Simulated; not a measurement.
What PBE and CCSD(T) cost for Al4P4

Al4P4 has 8 atoms, and is taken here as neutral and with spin multiplicity 5, which need not be its ground state. A run at the CCSD(T)/def2-SVP level (144 basis functions) finished in 71 s, on 4 threads of an Arm Neoverse N1, building on an earlier run. Every run below took under five minutes.

Neighbour distances: Al–P 2.24 to 2.34 Å, Al–Al 2.72 to 2.78 Å. Single points, run with an electronic-structure code. Settings: unrestricted; no search from other starts. Each run used 4 threads of an Arm Neoverse N1.

Method     Basis                      Energy (hartree)  Correlation energy (hartree)  Wall time  Notes
PBE-D4     def2-TZVP (296 functions)  −2334.12561       –                             21 s       started from an earlier run
revPBE-D4  def2-TZVP (296 functions)  −2334.83564       –                             21 s       started from an earlier run
r²SCAN-D4  def2-TZVP (296 functions)  −2335.05840       –                             56 s       started from an earlier run
HF         STO-3G (72 functions)      −2303.59183       –                             1.7 s
PBE0-D4    def2-TZVP (296 functions)  −2334.30263       –                             70 s       started from an earlier run
ωB97X-V    def2-TZVP (296 functions)  −2334.81491       –                             2.7 min    started from an earlier run
MP2        def2-TZVP (296 functions)  −2331.48276       −0.75144                      39 s       40 frozen orbitals; started from an earlier run
CCSD(T)    def2-SVP (144 functions)   −2330.64661       −0.72104                      71 s       40 frozen orbitals; started from an earlier run

No ratio to PBE-D4/def2-TZVP is drawn for the higher levels, because of different settings or a start from an earlier run. ⟨S²⟩ of the unrestricted determinant reaches 6.46, against 6.00 for a pure spin state. The T1 diagnostic reaches 0.068, so coupled cluster is less dependable here than usual.

The CCSD(T)/def2-SVP run was launched with:
    dft run in.yaml --threads 4 --pin off --events-out ev --progress --plain --max-ram 6963MiB

Times are wall-clock times, each measured once on a shared host, where other jobs can slow it. The program was a development build of December 2026, and later builds may differ in speed. Results belong to these settings; their convergence is not shown here.
